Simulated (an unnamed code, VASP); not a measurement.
# The cost of calculations on Ga10Al2As12

The system is an interface cell of composition Ga10Al2As12. A run at the HSE06+SOC level (24 atoms, 4×3×1 k mesh) needed 1.7 min in the unnamed code, on one NVIDIA GB200 GPU and 8 threads of an Arm Neoverse V2.

Cell: 24 atoms, edges of 4.002, 5.660 and 24.037 Å, angles of 90°. Single point with forces, populations and analysis of states, run with the unnamed code. Settings: plane waves to 420 eV with PAW; a 4×3×1 k mesh; noncollinear spin. HSE06+SOC took 1.7 min on one NVIDIA GB200 GPU and 8 threads of an Arm Neoverse V2. Result: gap 1.47 eV, largest force 0.060 eV/Å.

The cell is the same as above. Single point with forces, stress and fields on a grid, computed with VASP 6.6.1. Settings: plane waves to 400 eV with PAW (Al, As, Ga_d); a 6×4×1 k mesh; no spin polarisation; PBEsol. Result: gap 0.61 eV, largest force 0.015 eV/Å.

The HSE06+SOC run was launched with `dft run in.yaml --threads 8 --pin off --max-ram 118750MiB --runs-dir r --events-out ev --progress --plain --backend cuda --devices 0, --max-vram 170GiB`.

Each time is the wall time of a single run on a shared host, where other jobs can slow it. Other jobs may have used the GPU too. The unnamed code was a development build of December 2026, and later builds may differ in speed. With spin, its times can include a search for a lower state. Gaps lie between the cell's highest filled and lowest empty level on the k mesh. The results hold for the settings shown, and need not be converged.
